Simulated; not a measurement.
# The cost of calculations on Si3HF

Si3HF (SMILES F[Si]#[Si][SiH]) has 5 atoms, and is taken here as neutral and with spin multiplicity 3, which need not be its ground state. A run at the r²SCAN-D4/def2-SVP level (73 basis functions) finished in 6.0 s, on 1 thread of an Arm Neoverse V1. Every run below took under ten seconds.

Neighbour distances: Si–Si 2.22 to 2.24 Å, Si–F 1.71 Å, Si–H 1.52 Å. Single points, run with an electronic-structure code. Settings: unrestricted. Each run used 1 thread of an Arm Neoverse V1.

| Method | Basis | Energy (hartree) | Wall time | Notes |
| --- | --- | --- | --- | --- |
| r²SCAN-D4 | def2-SVP (73 functions) | −968.33718 | 6.0 s | no search from other starts |
| HF | STO-3G (33 functions) | −955.24386 | 1.0 s |  |

No ratio is drawn from the two times, since the runs differ in settings. ⟨S²⟩ of the unrestricted determinant reaches 2.30, against 2.00 for a pure spin state.

The r²SCAN-D4/def2-SVP run was launched with `dft run input.yaml --threads 1 --pin off --max-ram 2610MiB --events-out events.jsonl --progress --plain --runs-dir runs`.

Each time is the wall time of a single run on a host shared with other jobs, which makes it rough. The times of the program are those of a development build of December 2026. Unless noted, its times include a search for a lower state from other starts. The results hold for the settings shown, and need not be converged.
